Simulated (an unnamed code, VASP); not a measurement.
# The cost of calculations on Si215S

The system is a supercell of composition Si215S. A run at the HSE06 level (216 atoms, 1×1×1 shifted k mesh) needed 3.5 min in the unnamed code, on one NVIDIA GB200 GPU and 8 threads of an Arm Neoverse V2.

Cell: 216 atoms, edges of 16.298 Å, angles of 90°, 20.04 Å³ per atom. Single point with forces, populations and analysis of states, run with the unnamed code. Settings: plane waves to 420 eV with PAW; a 1×1×1 shifted k mesh; no spin polarisation; symmetry off. HSE06 took 3.5 min on one NVIDIA GB200 GPU and 8 threads of an Arm Neoverse V2. Result: gap 0.43 eV, largest force 0.048 eV/Å.

Cell: 216 atoms, edges of 16.298 Å, angles of 90°, 20.04 Å³ per atom. Its atoms' positions may differ from those above. Single point with forces and stress, computed with VASP 6.6.1. Settings: plane waves to 520 eV with PAW (S, Si); a 1×1×1 shifted k mesh; no spin polarisation; symmetry off; PBEsol. Result: gap 0.26 eV, pressure 0.1 GPa, largest force 0.193 eV/Å.

The HSE06 run was launched with `dft run in.yaml --threads 8 --pin off --max-ram 118750MiB --runs-dir r --events-out ev --progress --plain --backend cuda --devices 0, --max-vram 170GiB`.

Each time is the wall time of a single run on a host shared with other jobs, which makes it rough. Other jobs may have used the GPU too. The times of the unnamed code are those of a development build of December 2026. Gaps lie between the cell's highest filled and lowest empty level on the k mesh. Results belong to these settings; their convergence is not shown here.
